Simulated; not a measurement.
# C4H2N2O at 2 levels of theory: results, times and hardware

C4H2N2O (SMILES C#Cc1nnco1) has 9 atoms, and is taken here as neutral and with spin multiplicity 1. A run at the r²SCAN-D4/def2-SVP level (108 basis functions) took 1.5 s, on 2 threads of an Intel Xeon at 2.7 GHz. Every run below took under ten seconds.

Neighbour distances include: C–O 1.34 to 1.36 Å, N–N 1.34 Å, C–N 1.29 to 1.30 Å, C–C 1.20 to 1.40 Å. Single points, run with an electronic-structure code. Each one ran with 2 threads of an Intel Xeon at 2.7 GHz.

| Method | Basis | Energy (hartree) | Wall time | Notes |
| --- | --- | --- | --- | --- |
| r²SCAN-D4 | def2-SVP (108 functions) | −337.79948 | 1.5 s | no search from other starts |
| HF | STO-3G (37 functions) | −331.97572 | 0.29 s |  |

No cost ratio is given, since the runs differ in settings.

The r²SCAN-D4/def2-SVP run was launched with `dft run input.yaml --threads 2 --pin off --max-ram 4350MiB --events-out events.jsonl --progress --plain --runs-dir runs`.

Times are wall-clock times, each measured once on a host shared with other jobs, which makes it rough. The program was a development build of December 2026, and later builds may differ in speed. Unless noted, its times include a search for a lower state from other starts. The results hold for the settings shown, and need not be converged.
